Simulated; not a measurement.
# The cost of calculations on YMo17S35

The system is a supercell of composition YMo17S35. A run at the r²SCAN level (53 atoms, 1×1×1 shifted k mesh) needed 71 s, on 8 threads of an Intel Xeon Platinum 8259CL (Cascade Lake). Every run below took under five minutes.

Cell: 53 atoms, edges of 9.367, 9.367 and 12.083 Å, angles of 90°, 90° and 120°, 17.32 Å³ per atom. Single points with forces, run with an electronic-structure code. Settings: spin-polarised; total moment held. Each run used 8 threads of an Intel Xeon Platinum 8259CL (Cascade Lake).
- PBE (plane waves to 420 eV with PAW (an earlier set); 2×2×2 shifted mesh): 97 s; gap 0.04 eV, largest force 0.573 eV/Å, net moment 1.00 μB
- r²SCAN (plane waves to 500 eV with PAW (an earlier set); 1×1×1 shifted mesh): 71 s; gap 0.32 eV, largest force 0.250 eV/Å, net moment 1.00 μB

No cost ratio is given, since the runs differ in settings.

The r²SCAN run was launched with `dft run input.yaml --threads 8 --pin off --max-ram 18841MiB --backend cpu --events-out ev --progress --plain --runs-dir out`.

Each time is the wall time of a single run on a shared host, where other jobs can slow it. The times of the program are those of a development build of December 2026. With spin, its times can include a search for a lower state. Gaps lie between the cell's highest filled and lowest empty level on the k mesh. The 1×1×1 mesh is coarse, and a denser one would cost more. Some runs may not have reached the lowest state. The results hold for the settings shown, and need not be converged.
